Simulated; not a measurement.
# The cost of calculations on CH3Al2F

CH3Al2F has 7 atoms, and is taken here as neutral and with spin multiplicity 1. A run at the r²SCAN-D4/def2-SVP level (79 basis functions) finished in 2.4 s, on 1 thread of an Arm Neoverse V1.

Neighbour distances include: Al–Al 2.77 Å, Al–F 1.66 Å, Al–C 1.89 to 1.99 Å, Al–H 1.55 to 1.60 Å. Single points, computed with an electronic-structure code. Hardware for each run: 1 thread of an Arm Neoverse V1.

| Method | Basis | Energy (hartree) | Wall time | Notes |
| --- | --- | --- | --- | --- |
| r²SCAN-D4 | def2-SVP (79 functions) | −624.20582 | 2.4 s | no search from other starts |
| HF | STO-3G (31 functions) | −615.08999 | 0.18 s |  |

No ratio is drawn from the two times, since the runs differ in settings.

The r²SCAN-D4/def2-SVP run was launched with `dft run input.yaml --threads 1 --pin off --max-ram 2610MiB --events-out events.jsonl --progress --plain --runs-dir runs`.

Times are wall-clock times, each measured once on a shared host, where other jobs can slow it. The program was a development build of December 2026, and later builds may differ in speed. Unless noted, its times include a search for a lower state from other starts. Results belong to these settings; their convergence is not shown here.
